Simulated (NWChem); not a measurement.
# The cost of calculations on C4H6

C4H6 (SMILES [CH2]C([CH2])=C) has 10 atoms, and is taken here as neutral and with spin multiplicity 3, which need not be its ground state. A run at the MP2/pc-0 level (48 basis functions) needed 1.9 s in NWChem, on 1 thread of an Intel Xeon 6975P-C (Granite Rapids). Every run below took under a minute.

Neighbour distances: C–C 1.40 Å, C–H 1.07 Å. Single points, run with NWChem 7.3.0. Settings: unrestricted.

| Method | Basis | Energy (hartree) | Correlation energy (hartree) | Wall time | Hardware | Notes |
| --- | --- | --- | --- | --- | --- | --- |
| HF | 3-21G (48 functions) | −154.03869 | – | 2.0 s | 1 thread, AMD EPYC 9R45 (Zen 5) | also forces |
| B3LYP | 6-31G* (72 functions) | −155.92625 | – | 32 s | 1 thread, AMD EPYC 9R45 (Zen 5) | Cartesian functions; also forces |
| MP2 | pc-0 (48 functions) | −154.79947 | −0.31750 | 1.9 s | 1 thread, Intel Xeon 6975P-C (Granite Rapids) |  |

No ratio to HF/3-21G is drawn for B3LYP/6-31G* or MP2/pc-0, since the runs differ in hardware or settings. ⟨S²⟩ of the unrestricted determinant reaches 2.20, against 2.00 for a pure spin state.

The MP2/pc-0 run was launched with `nwchem c4h6.nw > c4h6.out`.

Times are wall-clock times, each measured once on a shared host, where other jobs can slow it. Results belong to these settings; their convergence is not shown here.
